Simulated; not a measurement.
# How long does CCSD(T) take for C2HMgN?

C2HMgN (SMILES [CH][C][N][Mg]) has 5 atoms, and is taken here as neutral and with spin multiplicity 3, which need not be its ground state. A run at the CCSD(T)/def2-TZVPP level (139 basis functions) took 2.2 min, on 1 thread of an Arm Neoverse V2. Every run below took under five minutes.

Neighbour distances: Mg–N 1.97 Å, C–N 1.22 Å, C–C 1.27 Å, C–H 1.06 Å. Single points, computed with an electronic-structure code. Settings: unrestricted. Each one ran with 1 thread of an Arm Neoverse V2.

| Method | Basis | Energy (hartree) | Wall time | Notes |
| --- | --- | --- | --- | --- |
| r²SCAN-D4 | def2-SVP (65 functions) | −331.25869 | 2.7 s | no search from other starts |
| HF | STO-3G (25 functions) | −326.09441 | 0.22 s |  |

No ratio is drawn from the two times, since the runs differ in settings. ⟨S²⟩ of the unrestricted determinant reaches 2.31, against 2.00 for a pure spin state.

Another geometry was used too. Neighbour distances: Mg–N 1.93 Å, C–N 1.22 Å, C–C 1.30 Å, C–H 1.09 Å. Single point, run with an electronic-structure code. Settings: def2-TZVPP (139 functions); unrestricted. CCSD(T) (4 frozen orbitals) took 2.2 min on 1 thread of an Arm Neoverse V2. Result: energy −331.04074 hartree, correlation energy −0.69335 hartree.

The CCSD(T)/def2-TZVPP run was launched with `dft run input.yaml --threads 1 --pin off --max-ram 2610MiB --events-out events.jsonl --progress --plain --runs-dir runs`.

Times are wall-clock times, each measured once on a shared host, where other jobs can slow it. The program was a development build of December 2026, and later builds may differ in speed. Unless noted, its times include a search for a lower state from other starts. Results belong to these settings; their convergence is not shown here.
